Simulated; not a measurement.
# Rb3Hg at 2 levels of theory: results, times and hardware

The system is a crystal of composition Rb3Hg. A relaxation of cell and atoms at the r²SCAN level (4 atoms, 12×12×12 k mesh) finished in 15 min, on 1 thread of an Arm Neoverse V2.

Starting cell: 4 atoms, space group I4/mmm, edges of 7.889 Å, angles of 135.6°, 135.6° and 64.7°, 59.34 Å³ per atom. Relaxations of cell and atoms, run with an electronic-structure code. Settings: a 12×12×12 k mesh; no spin polarisation.
- PBE (plane waves to 420 eV with PAW): 6.5 min on 1 thread of an Intel Xeon Platinum 8488C (Sapphire Rapids); relaxed volume 63.56 Å³/atom, no gap
- r²SCAN (plane waves to 500 eV with PAW): 15 min on 1 thread of an Arm Neoverse V2; relaxed volume 58.76 Å³/atom, no gap

No cost ratio is given, since the runs differ in hardware and settings.

The r²SCAN run was launched with `dft run input.yaml --threads 1 --pin off --max-ram 3072MiB --backend cpu --events-out ev --progress --plain --runs-dir out`.

Times are wall-clock times, each measured once on a shared host, where other jobs can slow it. The times of the program are those of a development build of December 2026. The results hold for the settings shown, and need not be converged.
